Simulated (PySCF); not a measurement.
# How long does CAM-B3LYP take for RaN2H6?

RaN2H6 has 9 atoms, and is taken here with a charge of +2 and with spin multiplicity 1. A run at the CAM-B3LYP level (98 basis functions) needed 5.9 s in PySCF, on 2 threads of an Arm Neoverse V1, building on an earlier run. Every run below took under ten seconds.

Neighbour distances: Ra–N 2.87 Å, N–H 1.03 Å. Single points with forces, computed with PySCF 2.14.0. Settings: Ra CRENBL with ECP78, N def2-SVP, H def2-SVP (98 functions); density fitting; started from an earlier run. Each run used 2 threads of an Arm Neoverse V1.

| Method | Energy (hartree) | HOMO–LUMO gap (eV) | Wall time |
| --- | --- | --- | --- |
| M06-L | −136.64391 | 6.97 | 6.6 s |
| r²SCAN | −136.60951 | 7.12 | 6.1 s |
| CAM-B3LYP | −136.57684 | 10.24 | 5.9 s |
| TPSSh | −136.67107 | 7.19 | 7.5 s |

No ratio to M06-L is drawn for CAM-B3LYP or TPSSh, because of a start from an earlier run.

The CAM-B3LYP run was launched with `OMP_NUM_THREADS=2 python run.py`.

Each time is the wall time of a single run on a shared host, where other jobs can slow it. Results belong to these settings; their convergence is not shown here.
